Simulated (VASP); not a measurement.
# What PBE and r²SCAN cost for MgV

The system is a crystal of composition MgV. A run at the r²SCAN level (2 atoms, 15×15×8 k mesh) needed 32 min in VASP, with 1 MPI rank on an Intel Xeon.

Cell: 2 atoms, space group Cm, edges of 2.819, 2.819 and 4.552 Å, angles of 90°, 90° and 120°, 15.67 Å³ per atom. Single points with forces, stress and populations, run with VASP 6.6.1. Settings: spin-polarised.

| Method | Basis | k mesh | Gap (eV) | Pressure (GPa) | Largest force (eV/Å) | Net moment (μB) | Wall time | Hardware | Notes |
| --- | --- | --- | --- | --- | --- | --- | --- | --- | --- |
| PBE | PAW (Mg, V_sv), 600 eV | 8×8×4 | none | 18.7 | 5.058 | 1.09 | 1.9 min | 1 MPI rank, AMD EPYC (Zen 5) | also fields on a grid |
| r²SCAN | PAW (Mg, V_sv), 660 eV | 15×15×8 | none | 18.0 | 4.831 | 1.66 | 32 min | 1 MPI rank, Intel Xeon |  |

No ratio is drawn from the two times, since the runs differ in hardware and settings. The forces show that the atoms are well away from equilibrium. The time of r²SCAN includes a first step with PBE, which took 7.1 min.

Each step of the r²SCAN run was launched with `mpirun -np 1 vasp_std > vasp.out`.

Times are wall-clock times, each measured once on a shared host, where other jobs can slow it. Results belong to these settings; their convergence is not shown here.
